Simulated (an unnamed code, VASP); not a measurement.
How long does r²SCAN take for WRu14?

The system is a slab of composition WRu14. A relaxation of the atoms at the r²SCAN level (15 atoms, 9×9×1 k mesh) took 98 s in the unnamed code, on 4 threads of an Intel Xeon 6975P-C (Granite Rapids).

Starting cell: 15 atoms, edges of 4.682, 4.682 and 20.541 Å, angles of 90°, 90° and 120°. Relaxation of the atoms, computed with the unnamed code. Further output: fields on a grid. Settings: plane waves to 500 eV with PAW (an earlier set); a 9×9×1 k mesh; no spin polarisation. r²SCAN took 98 s on 4 threads of an Intel Xeon 6975P-C (Granite Rapids). Result: no gap.

Another structure of this composition, at the start: 15 atoms, edges of 4.711, 4.711 and 20.594 Å, angles of 90°, 90° and 120°. Relaxation of the atoms, run with VASP 6.6.1. Settings: plane waves to 520 eV with PAW (Ru_pv, W_sv); a 6×6×1 k mesh; no spin polarisation; PBE. Result: no gap.

The r²SCAN run was launched with:
    dft run input.yaml --threads 4 --pin off --max-ram 10240MiB --backend cpu --events-out ev --progress --plain --runs-dir out

Each time is the wall time of a single run on a host shared with other jobs, which makes it rough. The unnamed code was a development build of December 2026, and later builds may differ in speed. The results hold for the settings shown, and need not be converged.
